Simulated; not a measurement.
# CH3OSi: results and run times by method

CH3OSi has 6 atoms, and is taken here with a charge of +1 and with spin multiplicity 1. A run at the CCSD(T)/def2-TZVPP level (146 basis functions) needed 12 s, on 2 threads of an Arm Neoverse V2. Every run below took under a minute.

Neighbour distances: Si–O 1.83 Å, Si–C 1.78 Å, Si–H 1.48 Å, O–H 0.97 Å. Single points, computed with an electronic-structure code. Settings: def2-TZVPP (146 functions). Hardware for each run: 2 threads of an Arm Neoverse V2.
- PBE-D4: 1.2 s; energy −403.88876 hartree
- r²SCAN-D4: 2.4 s; energy −404.07271 hartree
- B3LYP-D4: 1.2 s; energy −404.19435 hartree
- PBE0-D4: 1.2 s; energy −403.91066 hartree, HOMO–LUMO gap 2.95 eV
- ωB97M-V: 4.2 s; energy −404.10752 hartree
- CCSD(T) (7 frozen orbitals): 12 s; energy −403.51435 hartree, correlation energy −0.53416 hartree

At the same numerical settings on the same kind of machine, r²SCAN-D4 took about 2.0 times as long as PBE-D4, ωB97M-V about 3.5 times and CCSD(T) about 10 times.

The CCSD(T) run was launched with `dft run in.yaml --threads 2 --pin off --events-out ev --progress --plain --max-ram 4352MiB`.

Times are wall-clock times, each measured once on a host shared with other jobs, which makes it rough. The times of the program are those of a development build of December 2026. Unless noted, its times include a search for a lower state from other starts. The results hold for the settings shown, and need not be converged.
